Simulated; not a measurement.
Ca8Ti8O24: results and run times by method

The system is a supercell of composition Ca8Ti8O24. A run at the HSE06 level (40 atoms, 1×1×1 shifted k mesh) took 37 s, on 8 threads of an Intel Xeon 6975P-C (Granite Rapids).

Cell: 40 atoms, edges of 7.683 Å, angles of 90°, 11.34 Å³ per atom. Single points with forces, populations and analysis of states, computed with an electronic-structure code. Settings: a 1×1×1 shifted k mesh; no spin polarisation; symmetry off. Hardware for each run: 8 threads of an Intel Xeon 6975P-C (Granite Rapids).

Method  Basis        Gap (eV)  Largest force (eV/Å)  Wall time
r²SCAN  PAW, 500 eV  3.28      0.109                 7.8 s
HSE06   PAW, 420 eV  4.52      0.417                 37 s

No cost ratio is given, since the runs differ in settings.

The HSE06 run was launched with:
    dft run in.yaml --threads 8 --pin off --max-ram 13300MiB --runs-dir r --events-out ev --progress --plain

Each time is the wall time of a single run on a shared host, where other jobs can slow it. The program was a development build of December 2026, and later builds may differ in speed. Gaps lie between the cell's highest filled and lowest empty level on the k mesh. The 1×1×1 mesh is coarse, and a denser one would cost more. Results belong to these settings; their convergence is not shown here.
